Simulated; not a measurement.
# How long does CCSD(T) take for CH2AlClF?

CH2AlClF (SMILES [CH2-][Al]([F])[Cl]) has 6 atoms, and is taken here with a charge of −1 and with spin multiplicity 3, which need not be its ground state. A run at the CCSD(T)/def2-SVPD level (110 basis functions) took 31 s, on 2 threads of an Intel Xeon Platinum 8259CL (Cascade Lake). Every run below took under a minute.

Neighbour distances: Al–Cl 2.26 Å, Al–F 1.74 Å, Al–C 1.98 Å, C–H 1.10 Å. Single points, computed with an electronic-structure code. Settings: unrestricted. Each run used 2 threads of an Intel Xeon Platinum 8259CL (Cascade Lake).

| Method | Basis | Energy (hartree) | Correlation energy (hartree) | Wall time | Notes |
| --- | --- | --- | --- | --- | --- |
| PBE0 | def2-TZVPD (184 functions) | −841.57515 | – | 9.6 s | also forces |
| MP2 | def2-TZVPPD (210 functions) | −840.76774 | −0.66356 | 8.7 s | 12 frozen orbitals |
| CCSD(T) | def2-SVPD (110 functions) | −840.28524 | −0.57605 | 31 s | 12 frozen orbitals |

No ratio to PBE0/def2-TZVPD is drawn for MP2/def2-TZVPPD or CCSD(T)/def2-SVPD, since the runs differ in settings.

The CCSD(T)/def2-SVPD run was launched with `dft run input.yaml --threads 2 --pin off --max-ram 4350MiB --events-out events.jsonl --progress --plain --runs-dir runs`.

Each time is the wall time of a single run on a host shared with other jobs, which makes it rough. The times of the program are those of a development build of December 2026. Unless noted, its times include a search for a lower state from other starts. Results belong to these settings; their convergence is not shown here.
